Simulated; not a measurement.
Timings for C6H19HfN3Se: CAM-B3LYP and ωB97M-V

C6H19HfN3Se has 30 atoms, and is taken here with a charge of −1 and with spin multiplicity 2. A run at the ωB97M-V/def2-TZVP level (481 basis functions) finished in 16 s, on one NVIDIA H100 GPU and 11 threads of an AMD EPYC 7R13 (Zen 3).

Neighbour distances include: Hf–Se 2.64 Å, Hf–N 2.03 to 2.04 Å, Hf–C 2.99 to 3.02 Å, C–N 1.44 to 1.45 Å. Single point, computed with an electronic-structure code. Settings: def2-TZVP (481 functions); restricted open-shell; core potential. ωB97M-V took 16 s on one NVIDIA H100 GPU and 11 threads of an AMD EPYC 7R13 (Zen 3). Result: energy −2853.71576 hartree.

Another geometry was used too. Neighbour distances: Hf–Se 3.30 Å, Hf–N 2.54 to 2.55 Å, C–N 1.80 to 1.81 Å, Se–H 1.84 Å. No bond of normal length joins its 19 pieces, which come within 1.37 Å. The geometry need not be a minimum. Single point, run with an electronic-structure code. Settings: def2-mTZVP (300 functions); unrestricted; core potential. CAM-B3LYP took 7.0 s on one NVIDIA H100 GPU and 11 threads of an AMD EPYC 7R13 (Zen 3). Result: energy −2852.97439 hartree.

The ωB97M-V/def2-TZVP run was launched with:
    dft run in.yaml --threads 11 --pin off --events-out ev --progress --plain --max-ram 174080MiB --backend cuda --devices 0, --max-vram 75GiB

Times are wall-clock times, each measured once on a shared host, where other jobs can slow it. The program was a development build of December 2026, and later builds may differ in speed. Unless noted, its times include a search for a lower state from other starts. Results belong to these settings; their convergence is not shown here.
